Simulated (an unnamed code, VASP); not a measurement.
# SrTeS4: results and run times by method

The system is a crystal of composition SrTeS4. A relaxation of cell and atoms at the r²SCAN+rVV10 level (6 atoms, 6×6×6 k mesh) took 57 s in the unnamed code, on 2 threads of an Intel Xeon Platinum 8488C (Sapphire Rapids).

Starting cell: 6 atoms, space group F-43m, edges of 5.537 Å, angles of 60°, 20.00 Å³ per atom. Relaxation of cell and atoms, computed with the unnamed code. Further output: fields on a grid. Settings: plane waves to 500 eV with PAW; a 6×6×6 k mesh; no spin polarisation. r²SCAN+rVV10 took 57 s on 2 threads of an Intel Xeon Platinum 8488C (Sapphire Rapids). Result: relaxed volume 20.83 Å³/atom, no gap.

The cell is the same as at the start above. Single point with forces and stress, run with VASP 6.6.1. Settings: plane waves to 500 eV with PAW (S, Sr_sv, Te); a 4×4×4 k mesh; no spin polarisation; PBEsol. Result: no gap, pressure 0.2 GPa.

The r²SCAN+rVV10 run was launched with `dft run input.yaml --threads 2 --pin off --max-ram 2211MiB --backend cpu --events-out ev --progress --plain --runs-dir out`.

Each time is the wall time of a single run on a shared host, where other jobs can slow it. The unnamed code was a development build of December 2026, and later builds may differ in speed. The results hold for the settings shown, and need not be converged.
